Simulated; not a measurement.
# Ga15AlP16 at 2 levels of theory: results, times and hardware

The system is a periodic cell of composition Ga15AlP16. A run at the HSE06 level (64 atoms, 1×1×1 k mesh) finished in 27 s, on one NVIDIA GB300 GPU and 8 threads of an Arm Neoverse V2. Every run below took under a minute.

Cell: 64 atoms, edges of 10.881 Å, angles of 90°, 20.13 Å³ per atom. Single point with forces, populations and analysis of states, run with an electronic-structure code. Settings: plane waves to 420 eV with PAW; a 1×1×1 k mesh; no spin polarisation. HSE06 took 27 s on one NVIDIA GB300 GPU and 8 threads of an Arm Neoverse V2. Result: gap 2.27 eV, largest force 0.094 eV/Å.

Starting cell: 64 atoms, edges of 10.881 Å, angles of 90°, 20.13 Å³ per atom. Its atoms' positions may differ from those above. Relaxation of the atoms and part of the cell, run with an electronic-structure code. Further output: populations. Settings: plane waves to 420 eV with PAW; a 1×1×1 shifted k mesh; no spin polarisation; symmetry off. PBEsol took 6.3 s on one NVIDIA GB300 GPU and 8 threads of an Arm Neoverse V2. Result: relaxed volume 20.13 Å³/atom, gap 1.97 eV.

The HSE06 run was launched with `dft run in.yaml --threads 8 --pin off --max-ram 118750MiB --runs-dir r --events-out ev --progress --plain --backend cuda --devices 0,`.

Each time is the wall time of a single run on a host shared with other jobs, which makes it rough. Other jobs may have used the GPU too. The times of the program are those of a development build of December 2026. Gaps are read on the k mesh, which can miss the band edges. Results belong to these settings; their convergence is not shown here.
